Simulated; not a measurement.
# What PBE and CCSD(T) cost for C2H7AlBF

C2H7AlBF (SMILES C[CH]([AlH2])BF) has 12 atoms, and is taken here as neutral and with spin multiplicity 1. A run at the CCSD(T)/def2-TZVPP level (264 basis functions) finished in 93 s, on 4 threads of an AMD EPYC 7R13 (Zen 3). Every run below took under five minutes.

Neighbour distances include: Al–C 1.98 Å, B–F 1.34 Å, C–C 1.53 Å, B–C 1.52 Å. Single points, computed with an electronic-structure code. Hardware for each run: 4 threads of an AMD EPYC 7R13 (Zen 3).

| Method | Basis | Energy (hartree) | Correlation energy (hartree) | HOMO–LUMO gap (eV) | Dipole (D) | Wall time | Notes |
| --- | --- | --- | --- | --- | --- | --- | --- |
| PBE-D4 | def2-TZVPP (264 functions) | −447.28828 | – | 4.01 | 1.61 | 1.9 s | also forces |
| r²SCAN-D4 | def2-TZVPP (264 functions) | −447.54120 | – | 4.56 | 1.64 | 3.4 s | also forces |
| B3LYP-D4 | def2-TZVPP (264 functions) | −447.72851 | – | 5.60 | 1.64 | 3.5 s | also forces |
| PBE0-D4 | def2-TZVPP (264 functions) | −447.33543 | – | 6.02 | – | 2.3 s |  |
| ωB97X-V | def2-TZVPP (264 functions) | −447.57760 | – | 10.25 | – | 4.9 s |  |
| B2PLYP | def2-TZVPP (264 functions) | −447.40375 | – | – | – | 4.2 s | 9 frozen orbitals |
| MP2 | def2-QZVPP (508 functions) | −446.84441 | −0.83899 | – | – | 17 s | 9 frozen orbitals |
| CCSD(T) | def2-TZVPP (264 functions) | −446.84453 | −0.85565 | – | – | 93 s | 9 frozen orbitals |

At the same numerical settings on the same kind of machine, r²SCAN-D4/def2-TZVPP took about 1.8 times as long as PBE-D4/def2-TZVPP, and B3LYP-D4/def2-TZVPP about 1.9 times. No ratio to PBE-D4/def2-TZVPP is drawn for the other higher levels, since the runs differ in settings.

The CCSD(T)/def2-TZVPP run was launched with `dft run in.yaml --threads 4 --pin off --events-out ev --progress --plain --max-ram 10444MiB`.

Times are wall-clock times, each measured once on a host shared with other jobs, which makes it rough. The times of the program are those of a development build of December 2026. Unless noted, its times include a search for a lower state from other starts. Results belong to these settings; their convergence is not shown here.
